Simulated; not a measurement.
# Timings for CH5BF2O: PBE and B3LYP

CH5BF2O has 10 atoms, and is taken here as neutral and with spin multiplicity 1. A geometry optimisation at the B3LYP/def2-SVP level (95 basis functions) needed 41 s, on 2 threads of an Arm Neoverse V1. Every run below took under a minute.

Neighbour distances at the start include: B–F 1.31 to 1.32 Å, C–O 1.42 Å, O–H 0.98 Å, C–H 1.10 to 1.11 Å. No bond of normal length joins BHF2 and CH4O, which come within 1.87 Å. Geometry optimisation, run with an electronic-structure code. Settings: def2-SVP (95 functions). B3LYP took 41 s on 2 threads of an Arm Neoverse V1. Result: energy −340.73040 hartree, dipole 4.78 D.

Neighbour distances at the start include: B–F 1.33 Å, C–O 1.42 Å, O–H 0.99 Å, C–H 1.11 Å. No bond of normal length joins BHF2 and CH4O, which come within 2.12 Å. Geometry optimisation, computed with an electronic-structure code. Settings: def2-SVP (95 functions). PBE-D4 took 27 s on 2 threads of an Intel Xeon Platinum 8175M (Skylake). Result: energy −340.35601 hartree, dipole 4.52 D.

The B3LYP run was launched with `dft run input.yaml --threads 2 --pin off --max-ram 3072MiB --backend cpu --events-out ev --progress --plain --runs-dir out`.

Times are wall-clock times, each measured once on a shared host, where other jobs can slow it. The program was a development build of December 2026, and later builds may differ in speed. Unless noted, its times include a search for a lower state from other starts. Results belong to these settings; their convergence is not shown here.
